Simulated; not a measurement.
# How long does CCSDT(Q) take for TiCl?

TiCl has 2 atoms, and is taken here with a charge of +1 and with spin multiplicity 1. A run at the CCSDT(Q)/def2-TZVPP level (106 basis functions) took 39 s, on one NVIDIA H100 GPU and 2 threads of an AMD EPYC 7R13 (Zen 3). Every run below took under five minutes.

Neighbour distances: Ti–Cl 2.13 Å. Single points, computed with an electronic-structure code.

| Method | Basis | Energy (hartree) | Correlation energy (hartree) | Wall time | Hardware | Notes |
| --- | --- | --- | --- | --- | --- | --- |
| PBE | def2-TZVPP (106 functions) | −1308.98194 | – | 58 s | 1 thread, AMD EPYC 7R13 (Zen 3) | unrestricted |
| r²SCAN | def2-TZVPP (106 functions) | −1309.33137 | – | 2.0 min | 1 thread, AMD EPYC 7R13 (Zen 3) | unrestricted |
| HF | def2-TZVPP (106 functions) | −1307.73586 | – | 31 s | 1 thread, AMD EPYC 7R13 (Zen 3) | unrestricted |
| B3LYP | def2-TZVPP (106 functions) | −1309.42643 | – | 94 s | 1 thread, AMD EPYC 7R13 (Zen 3) | unrestricted |
| PBE0 | def2-TZVPP (106 functions) | −1309.04457 | – | 26 s | 1 thread, AMD EPYC 7R13 (Zen 3) | unrestricted |
| ωB97M-V | def2-TZVPP (106 functions) | −1309.31841 | – | 2.2 min | 1 thread, AMD EPYC 7R13 (Zen 3) | unrestricted |
| B2PLYP | def2-TZVPP (106 functions) | −1309.01945 | – | 83 s | 1 thread, AMD EPYC 7R13 (Zen 3) | 14 frozen orbitals; unrestricted |
| RPA@PBE | def2-TZVPP (106 functions) | −1308.12547 | −0.45748 | 64 s | 1 thread, AMD EPYC 7R13 (Zen 3) | 14 frozen orbitals; unrestricted |
| CCSD(T) | def2-TZVPP (106 functions) | −1307.98008 | −0.28382 | 58 s | 1 thread, AMD EPYC 7R13 (Zen 3) | 14 frozen orbitals |
| CCSD(T) | def2-QZVPP (163 functions) | −1308.03168 | −0.30641 | 46 s | 1 × NVIDIA H100 + 2 threads, AMD EPYC 7R13 (Zen 3) | 14 frozen orbitals |
| CCSDT(Q) | def2-TZVPP (106 functions) | −1307.98521 | −0.28895 | 39 s | 1 × NVIDIA H100 + 2 threads, AMD EPYC 7R13 (Zen 3) | 14 frozen orbitals |

No ratio to PBE/def2-TZVPP is drawn for the higher levels, because of different hardware or settings or searches for a lower state. ⟨S²⟩ of the unrestricted determinant reaches 1.00, against 0.00 for a pure spin state. CCSDT(Q)/def2-TZVPP lies 5.13 millihartree below CCSD(T)/def2-TZVPP.

The CCSDT(Q)/def2-TZVPP run was launched with `dft run in.yaml --threads 2 --pin off --events-out ev --progress --plain --max-ram 24576MiB --backend cuda --devices 0, --max-vram 18GiB`.

Times are wall-clock times, each measured once on a host shared with other jobs, which makes it rough. Other jobs may have used the GPU too. The times of the program are those of a development build of December 2026. Unless noted, its times include a search for a lower state from other starts. Results belong to these settings; their convergence is not shown here.
